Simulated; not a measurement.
# How long does CCSD(T) take for SnSi2H8O?

SnSi2H8O (SMILES O[SiH2][SnH2][SiH3]) has 12 atoms, and is taken here as neutral and with spin multiplicity 1. A run at the CCSD(T)/def2-TZVPP level (277 basis functions) finished in 3.1 min, on 4 threads of an Intel Xeon Platinum 8488C (Sapphire Rapids).

Neighbour distances include: Sn–Si 2.56 to 2.57 Å, Si–O 1.65 Å, Sn–H 1.71 Å, Si–H 1.48 to 1.49 Å. Single points, run with an electronic-structure code. Settings: core potential. Each run used 4 threads of an Intel Xeon Platinum 8488C (Sapphire Rapids).

| Method | Basis | Energy (hartree) | Correlation energy (hartree) | HOMO–LUMO gap (eV) | Dipole (D) | Wall time | Notes |
| --- | --- | --- | --- | --- | --- | --- | --- |
| PBE-D4 | def2-TZVPP (277 functions) | −873.01201 | – | 4.85 | 1.02 | 2.8 s | also forces |
| r²SCAN-D4 | def2-TZVPP (277 functions) | −873.39317 | – | 5.42 | 1.03 | 4.4 s | also forces |
| B3LYP-D4 | def2-TZVPP (277 functions) | −873.54464 | – | 6.32 | 1.00 | 6.0 s | also forces |
| PBE0-D4 | def2-TZVPP (277 functions) | −873.08705 | – | 6.72 | – | 4.2 s |  |
| ωB97X-V | def2-TZVPP (277 functions) | −873.26958 | – | 10.78 | – | 8.5 s |  |
| B2PLYP | def2-TZVPP (277 functions) | −872.89412 | – | – | – | 6.5 s | 15 frozen orbitals |
| MP2 | def2-QZVPP (519 functions) | −871.93488 | −1.08375 | – | – | 24 s | 15 frozen orbitals |
| CCSD(T) | def2-TZVPP (277 functions) | −871.73529 | −0.90786 | – | – | 3.1 min | 15 frozen orbitals |

With matching settings and hardware, r²SCAN-D4/def2-TZVPP took about 1.6 times as long as PBE-D4/def2-TZVPP, and B3LYP-D4/def2-TZVPP about 2.2 times. No ratio to PBE-D4/def2-TZVPP is drawn for the other higher levels, since the runs differ in settings.

The CCSD(T)/def2-TZVPP run was launched with `dft run in.yaml --threads 4 --pin off --events-out ev --progress --plain --max-ram 10444MiB`.

Times are wall-clock times, each measured once on a shared host, where other jobs can slow it. The times of the program are those of a development build of December 2026. Unless noted, its times include a search for a lower state from other starts. The results hold for the settings shown, and need not be converged.
